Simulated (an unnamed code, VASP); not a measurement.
# What r²SCAN cost for PbSn2Sb4

The system is a crystal of composition PbSn2Sb4. A relaxation of cell and atoms at the r²SCAN+rVV10 level (7 atoms, 8×8×8 k mesh) took 4.2 min in the unnamed code, on 4 threads of an Arm Neoverse V2.

Starting cell: 7 atoms, space group Immm, edges of 11.742 Å, angles of 159.3°, 159° and 29.7°, 29.34 Å³ per atom. Relaxation of cell and atoms, computed with the unnamed code. Settings: plane waves to 500 eV with PAW; an 8×8×8 k mesh; no spin polarisation. r²SCAN+rVV10 took 4.2 min on 4 threads of an Arm Neoverse V2. Result: relaxed volume 30.46 Å³/atom, no gap.

The cell is the same as at the start above. Single point with forces and stress, run with VASP 6.6.1. Settings: plane waves to 500 eV with PAW (Pb_d, Sb, Sn_d); a 6×6×6 k mesh; no spin polarisation; PBEsol. Result: no gap, pressure 0.0 GPa, largest force 0.021 eV/Å.

The r²SCAN+rVV10 run was launched with `dft run input.yaml --threads 4 --pin off --max-ram 4608MiB --backend cpu --events-out ev --progress --plain --runs-dir out`.

Times are wall-clock times, each measured once on a host shared with other jobs, which makes it rough. The unnamed code was a development build of December 2026, and later builds may differ in speed. Results belong to these settings; their convergence is not shown here.
